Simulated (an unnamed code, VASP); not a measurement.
# What r²SCAN cost for AuHgCl3

The system is a crystal of composition AuHgCl3. A relaxation of cell and atoms at the r²SCAN+rVV10 level (10 atoms, 4×4×4 k mesh) took 2.0 min in the unnamed code, on 2 threads of an AMD EPYC 7R13 (Zen 3).

Starting cell: 10 atoms, space group R-3c, edges of 7.199 Å, angles of 56.6°, 24.30 Å³ per atom. Relaxation of cell and atoms, computed with the unnamed code. Settings: plane waves to 500 eV with PAW; a 4×4×4 k mesh; no spin polarisation. r²SCAN+rVV10 took 2.0 min on 2 threads of an AMD EPYC 7R13 (Zen 3). Result: relaxed volume 24.26 Å³/atom, gap 0.02 eV.

The cell is the same as at the start above. Single point with forces, stress and fields on a grid, run with VASP 6.6.1. Settings: plane waves to 500 eV with PAW (Au, Cl, Hg); a 4×4×4 k mesh; no spin polarisation; PBEsol. Result: no gap, pressure 0.1 GPa, largest force 0.031 eV/Å.

The r²SCAN+rVV10 run was launched with `dft run input.yaml --threads 2 --pin off --max-ram 29491MiB --backend cpu --events-out ev --progress --plain --runs-dir out`.

Times are wall-clock times, each measured once on a shared host, where other jobs can slow it. The unnamed code was a development build of December 2026, and later builds may differ in speed. Gaps are read on the k mesh, which can miss the band edges. Results belong to these settings; their convergence is not shown here.
